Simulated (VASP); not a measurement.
LiAl3O: results and run times by method

The system is a periodic cell of composition LiAl3O. A run at the r²SCAN level (5 atoms, 8×8×10 k mesh) took 24 min in VASP, with 1 MPI rank on an AMD EPYC (Zen 5).

Cell: 5 atoms, edges of 4.789, 4.789 and 4.207 Å, angles of 116.3°, 116.3° and 96.8°, 14.29 Å³ per atom. Single points with forces and stress, run with VASP 6.6.1. Settings: an 8×8×10 k mesh; no spin polarisation.

Method  Basis                       Gap (eV)  Pressure (GPa)  Largest force (eV/Å)  Wall time  Hardware
PBE     PAW (Al, Li_sv, O), 750 eV  none      −0.1            0.003                 7.2 min    1 MPI rank, Intel Xeon
r²SCAN  PAW (Al, Li_sv, O), 830 eV  none      −2.6            0.313                 24 min     1 MPI rank, AMD EPYC (Zen 5)

No ratio is drawn from the two times, since the runs differ in hardware and settings. The time of r²SCAN includes a first step with PBE, which took 4.7 min.

Each step of the r²SCAN run was launched with:
    mpirun -np 1 vasp_std > vasp.out

Each time is the wall time of a single run on a shared host, where other jobs can slow it. The results hold for the settings shown, and need not be converged.
